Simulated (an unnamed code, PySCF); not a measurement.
# What r²SCAN and CCSD(T) cost for C4H8OSi2

C4H8OSi2 (SMILES C#C[SiH]1CC[SiH2]O1) has 15 atoms, and is taken here as neutral and with spin multiplicity 1. A run at the CCSD(T)/def2-SVP level (146 basis functions) finished in 25 s in the unnamed code, on 4 threads of an Arm Neoverse V1.

Neighbour distances include: Si–O 1.68 to 1.69 Å, Si–C 1.84 to 1.90 Å, C–C 1.22 to 1.56 Å, Si–H 1.48 to 1.49 Å. Single points, run with the unnamed code. Hardware for each run: 4 threads of an Arm Neoverse V1.

| Method | Basis | Energy (hartree) | Correlation energy (hartree) | Wall time | Notes |
| --- | --- | --- | --- | --- | --- |
| MP2 | def2-TZVPP (351 functions) | −810.13775 | −1.11093 | 9.9 s | 15 frozen orbitals |
| CCSD(T) | def2-SVP (146 functions) | −809.53692 | −0.99345 | 25 s | 15 frozen orbitals |

No ratio is drawn from the two times, since the runs differ in settings.

Another geometry was used too. Neighbour distances include: Si–O 1.68 Å, Si–C 1.83 to 1.90 Å, C–C 1.22 to 1.54 Å, Si–H 1.49 Å. NMR calculation, computed with PySCF 2.14.0 (with in-house routines). Settings: pcSseg-1 (173 functions); density fitting; WP04. Result: mean C shielding 123.0 ppm, mean H shielding 29.25 ppm, HOMO–LUMO gap 6.82 eV.

Another geometry was used too. Neighbour distances include: Si–O 1.64 Å, Si–C 1.85 to 1.91 Å, C–C 1.20 to 1.54 Å, Si–H 1.46 Å. Single point, computed with the unnamed code. Settings: def2-SVP (146 functions); no search from other starts. r²SCAN-D4 took 1.9 s on 4 threads of an Arm Neoverse V1. Result: energy −810.92994 hartree.

The CCSD(T)/def2-SVP run was launched with `dft run input.yaml --threads 4 --pin off --max-ram 7830MiB --events-out events.jsonl --progress --plain --runs-dir runs`.

Times are wall-clock times, each measured once on a host shared with other jobs, which makes it rough. The times of the unnamed code are those of a development build of December 2026. Unless noted, its times include a search for a lower state from other starts. Results belong to these settings; their convergence is not shown here.
